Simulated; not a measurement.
What PBE and r²SCAN cost for SrSn2Se3

The system is a crystal of composition SrSn2Se3. A run at the r²SCAN level (6 atoms, 8×8×8 k mesh) finished in 33 s, on 2 threads of an Arm Neoverse V2. Every run below took under a minute.

Cell: 6 atoms, space group I4/mmm, edges of 9.699 Å, angles of 154.3°, 154.3° and 36.7°, 28.63 Å³ per atom. Single points with forces, stress and bands on a path, run with an electronic-structure code. Settings: an 8×8×8 k mesh; no spin polarisation. Hardware for each run: 2 threads of an Arm Neoverse V2.

Method  Basis        Gap (eV)  Pressure (GPa)  Largest force (eV/Å)  Wall time
PBE     PAW, 420 eV  0.55      0.8             0.038                 18 s
r²SCAN  PAW, 500 eV  0.66      0.0             0.003                 33 s

No ratio is drawn from the two times, since the runs differ in settings.

The r²SCAN run was launched with:
    dft run input.yaml --threads 2 --pin off --max-ram 3686MiB --backend cpu --events-out ev --progress --plain --runs-dir out

Each time is the wall time of a single run on a host shared with other jobs, which makes it rough. The program was a development build of December 2026, and later builds may differ in speed. Gaps are read on the k mesh, which can miss the band edges. Results belong to these settings; their convergence is not shown here.
